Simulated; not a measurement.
# Na3S2 at 8 levels of theory: results, times and hardware

Na3S2 has 5 atoms, and is taken here as neutral and with spin multiplicity 2. A run at the CCSD(T)/def2-TZVP level (170 basis functions) took 6.9 min, on 4 threads of an Arm Neoverse V2, building on an earlier run. Every run below took under ten minutes.

Neighbour distances: Na–S 2.62 Å, Na–Na 3.41 Å. Single points, computed with an electronic-structure code. Settings: unrestricted; no search from other starts. Each one ran with 4 threads of an Arm Neoverse V2.

| Method | Basis | Energy (hartree) | Correlation energy (hartree) | Wall time | Notes |
| --- | --- | --- | --- | --- | --- |
| PBE-D4 | def2-TZVP (170 functions) | −1282.74610 | – | 3.8 s | started from an earlier run; also forces |
| r²SCAN-D4 | def2-TZVP (170 functions) | −1283.29170 | – | 9.0 s | started from an earlier run |
| HF | STO-3G (45 functions) | −1265.86191 | – | 0.20 s |  |
| BHLYP-D4 | def2-TZVP (170 functions) | −1283.40569 | – | 7.0 s | started from an earlier run |
| PBE0-D4 | def2-TZVP (170 functions) | −1282.84783 | – | 5.5 s | started from an earlier run |
| r²SCAN0-D4 | def2-TZVP (170 functions) | −1283.25715 | – | 11 s | started from an earlier run |
| RPA@PBE | def2-TZVP (170 functions) | −1282.09698 | −1.35995 | 6.0 s | 13 frozen orbitals; started from an earlier run |
| CCSD(T) | def2-TZVP (170 functions) | −1281.71626 | −0.93475 | 6.9 min | 13 frozen orbitals; started from an earlier run |

No ratio to PBE-D4/def2-TZVP is drawn for the higher levels, since the runs differ in settings.

The CCSD(T)/def2-TZVP run was launched with `dft run in.yaml --threads 4 --pin off --events-out ev --progress --plain --max-ram 4787MiB`.

Times are wall-clock times, each measured once on a shared host, where other jobs can slow it. The times of the program are those of a development build of December 2026. Results belong to these settings; their convergence is not shown here.
